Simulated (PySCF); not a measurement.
# C5H12BN: results and run times by method

C5H12BN (SMILES C=CCBN(C)C) has 19 atoms, and is taken here as neutral and with spin multiplicity 1. An NMR calculation at the PBE0/pcSseg-1 level (179 basis functions) needed 22 s in PySCF, on 1 thread of an Arm Neoverse V2.

Neighbour distances include: C–N 1.44 Å, C–C 1.34 to 1.50 Å, B–N 1.40 Å, B–C 1.59 Å. TDDFT calculation with polarisability, run with PySCF 2.14.0 (with in-house routines). Settings: def2-SVPD (236 functions); density fitting; continuum solvent, cyclohexane. ωB97X-D (6 singlets) took 46 s on 1 thread of an Arm Neoverse V2. Result: lowest singlet excitation 6.30 eV, HOMO–LUMO gap 10.60 eV.

The geometry is the same as above. NMR calculation, computed with PySCF 2.14.0 (with in-house routines). Settings: pcSseg-1 (179 functions); density fitting; continuum solvent, dichloromethane. PBE0 took 22 s on 1 thread of an Arm Neoverse V2. Result: mean C shielding 109.0 ppm, mean H shielding 27.73 ppm, HOMO–LUMO gap 7.03 eV.

Each time is the wall time of a single run on a host shared with other jobs, which makes it rough. Results belong to these settings; their convergence is not shown here.
